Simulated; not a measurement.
# Timings for CMgSeZn: r²SCAN and PBE0

CMgSeZn (SMILES [Se]=[C]1[Mg][Zn]1) has 4 atoms, and is taken here as neutral and with spin multiplicity 3, which need not be its ground state. A run at the PBE0/def2-TZVPD level (180 basis functions) needed 26 s, on 2 threads of an Arm Neoverse V2. Every run below took under a minute.

Neighbour distances: Mg–Zn 2.83 Å, C–Se 1.73 Å, Zn–C 2.24 Å, Mg–C 2.31 Å. Single point, run with an electronic-structure code. Settings: def2-TZVPD (180 functions); unrestricted. PBE0 took 26 s on 2 threads of an Arm Neoverse V2. Result: energy −4418.35224 hartree.

Another geometry was used too. Neighbour distances: Mg–Zn 2.80 Å, C–Se 1.75 Å, Zn–C 2.22 Å, Mg–C 2.20 Å. Single point, computed with an electronic-structure code. Settings: def2-SVP (95 functions); unrestricted; no search from other starts. r²SCAN-D4 took 5.4 s on 2 threads of an Arm Neoverse V2. Result: energy −4418.30885 hartree.

The PBE0/def2-TZVPD run was launched with `dft run input.yaml --threads 2 --pin off --max-ram 4350MiB --events-out events.jsonl --progress --plain --runs-dir runs`.

Times are wall-clock times, each measured once on a host shared with other jobs, which makes it rough. The times of the program are those of a development build of December 2026. Unless noted, its times include a search for a lower state from other starts. The results hold for the settings shown, and need not be converged.
